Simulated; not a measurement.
# C4H12Si: results and run times by method

C4H12Si (SMILES C[SiH2]C(C)C) has 17 atoms, and is taken here as neutral and with spin multiplicity 1. A run at the CCSD(T)/def2-SVP level (134 basis functions) took 16 s, on 2 threads of an Intel Xeon Platinum 8375C (Ice Lake).

Neighbour distances: Si–C 1.89 to 1.91 Å, C–C 1.54 Å, Si–H 1.51 Å, C–H 1.11 Å. Single points, computed with an electronic-structure code. Hardware for each run: 2 threads of an Intel Xeon Platinum 8375C (Ice Lake).

| Method | Basis | Energy (hartree) | Correlation energy (hartree) | Wall time | Notes |
| --- | --- | --- | --- | --- | --- |
| MP2 | def2-TZVPP (334 functions) | −448.31519 | −0.84621 | 9.9 s | 9 frozen orbitals |
| CCSD(T) | def2-SVP (134 functions) | −447.98805 | −0.79164 | 16 s | 9 frozen orbitals |

No cost ratio is given, since the runs differ in settings.

Another geometry was used too. Neighbour distances: Si–C 1.90 to 1.91 Å, C–C 1.53 Å, Si–H 1.47 Å, C–H 1.09 to 1.10 Å. Single point, run with an electronic-structure code. Settings: def2-SVP (134 functions); no search from other starts. r²SCAN-D4 took 2.1 s on 2 threads of an Intel Xeon Platinum 8375C (Ice Lake). Result: energy −448.81168 hartree, HOMO–LUMO gap 7.89 eV.

The CCSD(T)/def2-SVP run was launched with `dft run input.yaml --threads 2 --pin off --max-ram 5220MiB --events-out events.jsonl --progress --plain --runs-dir runs`.

Each time is the wall time of a single run on a host shared with other jobs, which makes it rough. The times of the program are those of a development build of December 2026. Unless noted, its times include a search for a lower state from other starts. The results hold for the settings shown, and need not be converged.
